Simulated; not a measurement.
# Timings for LiBiO2: PBE, HSE06 and more

The system is a crystal of composition LiBiO2. A run at the HSE06 level (8 atoms, 4×4×2 k mesh) needed 50 s, on 4 threads of an Intel Xeon Platinum 8488C (Sapphire Rapids). Every run below took under a minute.

Cell: 8 atoms, space group P4/nmm, edges of 3.431, 3.431 and 9.321 Å, angles of 90°, 13.71 Å³ per atom. Single points with forces, stress and bands on a path, computed with an electronic-structure code. Settings: no spin polarisation. Each one ran with 4 threads of an Intel Xeon Platinum 8488C (Sapphire Rapids).

| Method | Basis | k mesh | Gap (eV) | Pressure (GPa) | Largest force (eV/Å) | Wall time | Notes |
| --- | --- | --- | --- | --- | --- | --- | --- |
| PBE | PAW, 420 eV | 8×8×4 | 1.09 | 4.7 | 0.353 | 3.7 s |  |
| r²SCAN | PAW, 500 eV | 8×8×4 | 1.40 | 1.1 | 0.058 | 5.4 s |  |
| HSE06 | PAW, 420 eV | 4×4×2 | 1.78 | 0.2 | 0.344 | 50 s | also fields on a grid |
| PBE0 | PAW, 420 eV | 4×4×2 | 2.45 | 0.2 | 0.345 | 37 s |  |

No ratio to PBE is drawn for r²SCAN, HSE06 or PBE0, since the runs differ in settings.

Starting cell: 8 atoms, space group P4/nmm, edges of 3.455, 3.455 and 9.255 Å, angles of 90°, 13.81 Å³ per atom. Relaxation of cell and atoms, computed with an electronic-structure code. Settings: plane waves to 500 eV with PAW; a 6×6×4 k mesh; no spin polarisation. r²SCAN+rVV10 took 43 s on 4 threads of an Intel Xeon Platinum 8488C (Sapphire Rapids). Result: relaxed volume 13.71 Å³/atom, gap 1.37 eV.

The HSE06 run was launched with `dft run input.yaml --threads 4 --pin off --max-ram 5529MiB --backend cpu --events-out ev --progress --plain --runs-dir out`.

Times are wall-clock times, each measured once on a host shared with other jobs, which makes it rough. The program was a development build of December 2026, and later builds may differ in speed. Gaps are read on the k mesh, which can miss the band edges. The results hold for the settings shown, and need not be converged.
